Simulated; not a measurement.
# YAgTe2 at 3 levels of theory: results, times and hardware

The system is a crystal of composition YAgTe2. A run at the r²SCAN level (8 atoms, 6×4×4 k mesh) needed 41 s, on 2 threads of an Arm Neoverse V1.

Cell: 8 atoms, space group Pmmn, edges of 4.411, 6.042 and 8.835 Å, angles of 90°, 29.43 Å³ per atom. Single points with forces and stress, run with an electronic-structure code. Settings: a 6×4×4 k mesh; no spin polarisation. Hardware for each run: 2 threads of an Arm Neoverse V1.

| Method | Basis | Gap (eV) | Pressure (GPa) | Largest force (eV/Å) | Wall time | Notes |
| --- | --- | --- | --- | --- | --- | --- |
| PBE | PAW, 420 eV | 0.61 | 0.3 | 0.098 | 21 s | also bands on a path |
| r²SCAN | PAW, 500 eV | 0.93 | 0.0 | 0.004 | 41 s |  |

No cost ratio is given, since the runs differ in settings.

Starting cell: 8 atoms, space group Pmmn, edges of 4.345, 5.791 and 8.737 Å, angles of 90°, 27.48 Å³ per atom. Relaxation of cell and atoms, computed with an electronic-structure code. Settings: plane waves to 500 eV with PAW; a 6×4×4 k mesh; no spin polarisation. r²SCAN+rVV10 took 6.5 min on 4 threads of an Intel Xeon at 2.5 GHz (Skylake/Cascade Lake). Result: relaxed volume 28.73 Å³/atom, gap 0.93 eV.

The r²SCAN run was launched with `dft run input.yaml --threads 2 --pin off --max-ram 3686MiB --backend cpu --events-out ev --progress --plain --runs-dir out`.

Each time is the wall time of a single run on a host shared with other jobs, which makes it rough. The times of the program are those of a development build of December 2026. Gaps are read on the k mesh, which can miss the band edges. The results hold for the settings shown, and need not be converged.
